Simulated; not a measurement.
# What PBE0 and CCSD(T) cost for C2H6AuBrSi

C2H6AuBrSi (SMILES C[Si](C)(Br)[Au]) has 11 atoms, and is taken here as neutral and with spin multiplicity 1. A run at the CCSD(T)/def2-SVP level (140 basis functions) finished in 74 s, on 2 threads of an Arm Neoverse V1. Every run below took under five minutes.

Neighbour distances: Au–Si 2.32 Å, Si–Br 2.27 Å, Si–C 1.88 Å, C–H 1.10 Å. Single points, computed with an electronic-structure code. Settings: core potential. Hardware for each run: 2 threads of an Arm Neoverse V1.

| Method | Basis | Energy (hartree) | Correlation energy (hartree) | HOMO–LUMO gap (eV) | Dipole (D) | Wall time | Notes |
| --- | --- | --- | --- | --- | --- | --- | --- |
| PBE0 | def2-SVPD (188 functions) | −3078.33635 | – | 5.02 | 2.28 | 11 s | also forces |
| MP2 | def2-TZVPP (292 functions) | −3076.90085 | −1.39311 | – | – | 15 s | 16 frozen orbitals |
| CCSD(T) | def2-SVP (140 functions) | −3076.02594 | −1.03317 | – | – | 74 s | 16 frozen orbitals |

No ratio to PBE0/def2-SVPD is drawn for MP2/def2-TZVPP or CCSD(T)/def2-SVP, since the runs differ in settings.

The CCSD(T)/def2-SVP run was launched with `dft run input.yaml --threads 2 --pin off --max-ram 4350MiB --events-out events.jsonl --progress --plain --runs-dir runs`.

Times are wall-clock times, each measured once on a shared host, where other jobs can slow it. The program was a development build of December 2026, and later builds may differ in speed. Unless noted, its times include a search for a lower state from other starts. The results hold for the settings shown, and need not be converged.
